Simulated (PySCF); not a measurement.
# The cost of calculations on C8H8Ce

C8H8Ce has 17 atoms, and is taken here as neutral and with spin multiplicity 1. A run at the CAM-B3LYP level (182 basis functions) needed 21 s in PySCF, on 4 threads of an Arm Neoverse V1, building on an earlier run. Every run below took under a minute.

Neighbour distances: Ce–C 2.43 to 2.63 Å, C–C 1.42 to 1.48 Å, C–H 1.09 to 1.10 Å. Single points with forces, computed with PySCF 2.14.0. Settings: Ce lcecp-2-SVP with ECP46, C def2-SVP, H def2-SVP (182 functions); density fitting; started from an earlier run. Hardware for each run: 4 threads of an Arm Neoverse V1.

| Method | Energy (hartree) | HOMO–LUMO gap (eV) | Dipole (D) | Wall time |
| --- | --- | --- | --- | --- |
| BP86 | −347.93476 | 2.13 | 4.10 | 18 s |
| M06-L | −347.81737 | 2.60 | 4.92 | 28 s |
| TPSS | −347.94512 | 2.22 | 4.34 | 28 s |
| CAM-B3LYP | −347.59242 | 5.43 | 4.97 | 21 s |

No ratio to BP86 is drawn for M06-L, TPSS or CAM-B3LYP, because of a start from an earlier run.

The CAM-B3LYP run was launched with `OMP_NUM_THREADS=4 python run.py`.

Each time is the wall time of a single run on a shared host, where other jobs can slow it. The results hold for the settings shown, and need not be converged.
